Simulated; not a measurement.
# How long does r²SCAN take for C2H5Al2?

C2H5Al2 (SMILES C=[CH][Al][AlH2]) has 9 atoms, and is taken here as neutral and with spin multiplicity 2. A run at the r²SCAN-D4/def2-SVP level (89 basis functions) took 4.2 s, on 2 threads of an Arm Neoverse V2.

Neighbour distances include: Al–Al 2.57 Å, Al–C 2.03 Å, C–C 1.34 Å, Al–H 1.63 Å. Single points, computed with an electronic-structure code. Settings: unrestricted. Hardware for each run: 2 threads of an Arm Neoverse V2.
- r²SCAN-D4 (def2-SVP, 89 functions; no search from other starts): 4.2 s; energy −563.63614 hartree
- HF (STO-3G, 33 functions): 0.40 s; energy −555.54033 hartree

No cost ratio is given, since the runs differ in settings. ⟨S²⟩ of the unrestricted determinant reaches 1.12, against 0.75 for a pure spin state.

The r²SCAN-D4/def2-SVP run was launched with `dft run input.yaml --threads 2 --pin off --max-ram 4350MiB --events-out events.jsonl --progress --plain --runs-dir runs`.

Times are wall-clock times, each measured once on a host shared with other jobs, which makes it rough. The times of the program are those of a development build of December 2026. Unless noted, its times include a search for a lower state from other starts. Results belong to these settings; their convergence is not shown here.
